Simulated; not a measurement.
# Si3S5: results and run times by method

Si3S5 has 8 atoms, and is taken here as neutral and with spin multiplicity 1. A run at the CCSD(T)/def2-SVP level (144 basis functions) needed 14 s, on 4 threads of an Arm Neoverse V2, building on an earlier run. Every run below took under a minute.

Neighbour distances: Si–S 1.96 to 2.16 Å, Si–Si 2.35 Å. Single points, run with an electronic-structure code. Settings: no search from other starts; started from an earlier run. Each run used 4 threads of an Arm Neoverse V2.

| Method | Basis | Energy (hartree) | Correlation energy (hartree) | HOMO–LUMO gap (eV) | Dipole (D) | Wall time | Notes |
| --- | --- | --- | --- | --- | --- | --- | --- |
| PBE-D4 | def2-TZVP (296 functions) | −2858.49182 | – | 1.81 | 0.44 | 5.5 s | also forces |
| r²SCAN-D4 | def2-TZVP (296 functions) | −2859.54454 | – | 2.02 | – | 11 s |  |
| HSE06-D4 | def2-TZVP (296 functions) | −2858.65239 | – | 2.73 | – | 11 s |  |
| PBE0-D4 | def2-TZVP (296 functions) | −2858.70667 | – | 3.47 | – | 14 s |  |
| r²SCANh-D4 | def2-TZVP (296 functions) | −2859.52474 | – | 2.65 | – | 16 s |  |
| B2PLYP | def2-TZVP (296 functions) | −2858.74505 | – | – | – | 14 s | 40 frozen orbitals |
| MP2 | def2-TZVP (296 functions) | −2855.86713 | −1.14407 | – | – | 8.5 s | 40 frozen orbitals |
| CCSD(T) | def2-SVP (144 functions) | −2854.70313 | −0.98694 | – | – | 14 s | 40 frozen orbitals |

No ratio to PBE-D4/def2-TZVP is drawn for the higher levels, since the runs differ in settings.

The CCSD(T)/def2-SVP run was launched with `dft run in.yaml --threads 4 --pin off --events-out ev --progress --plain --max-ram 4787MiB`.

Times are wall-clock times, each measured once on a host shared with other jobs, which makes it rough. The program was a development build of December 2026, and later builds may differ in speed. Results belong to these settings; their convergence is not shown here.
